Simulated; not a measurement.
# Timings for C3H5FTe: PBE, CCSD(T) and more

C3H5FTe (SMILES C[Te]C=CF) has 10 atoms, and is taken here as neutral and with spin multiplicity 1. A run at the CCSD(T)/def2-TZVPP level (244 basis functions) took 4.2 min, on 4 threads of an Arm Neoverse V1. Every run below took under five minutes.

Neighbour distances: C–Te 2.09 to 2.14 Å, C–F 1.34 Å, C–C 1.32 Å, C–H 1.08 to 1.09 Å. Single points, computed with an electronic-structure code. Settings: core potential. Hardware for each run: 4 threads of an Arm Neoverse V1.

| Method | Basis | Energy (hartree) | Correlation energy (hartree) | HOMO–LUMO gap (eV) | Dipole (D) | Wall time | Notes |
| --- | --- | --- | --- | --- | --- | --- | --- |
| PBE-D4 | def2-TZVPP (244 functions) | −484.99502 | – | 3.36 | 1.28 | 2.5 s | also forces |
| r²SCAN-D4 | def2-TZVPP (244 functions) | −485.23866 | – | 3.77 | 1.35 | 4.4 s | also forces |
| PBE0-D4 | def2-TZVPP (244 functions) | −485.02315 | – | 5.27 | – | 2.9 s |  |
| ωB97M-V | def2-TZVPP (244 functions) | −485.13381 | – | 9.22 | 1.36 | 11 s | also forces |
| ωB97X-V | def2-TZVPP (244 functions) | −485.16124 | – | 9.51 | – | 7.5 s |  |
| B2PLYP | def2-TZVPP (244 functions) | −484.90778 | – | – | – | 6.0 s | 8 frozen orbitals |
| MP2 | def2-QZVPP (460 functions) | −484.44024 | −1.42671 | – | – | 21 s | 8 frozen orbitals |
| CCSD(T) | def2-TZVPP (244 functions) | −484.25769 | −1.25600 | – | – | 4.2 min | 8 frozen orbitals |

On like hardware and at like settings, r²SCAN-D4/def2-TZVPP took about 1.8 times as long as PBE-D4/def2-TZVPP, and ωB97M-V/def2-TZVPP about 4.5 times. No ratio to PBE-D4/def2-TZVPP is drawn for the other higher levels, since the runs differ in settings.

The CCSD(T)/def2-TZVPP run was launched with `dft run in.yaml --threads 4 --pin off --events-out ev --progress --plain --max-ram 10444MiB`.

Each time is the wall time of a single run on a shared host, where other jobs can slow it. The times of the program are those of a development build of December 2026. Unless noted, its times include a search for a lower state from other starts. The results hold for the settings shown, and need not be converged.
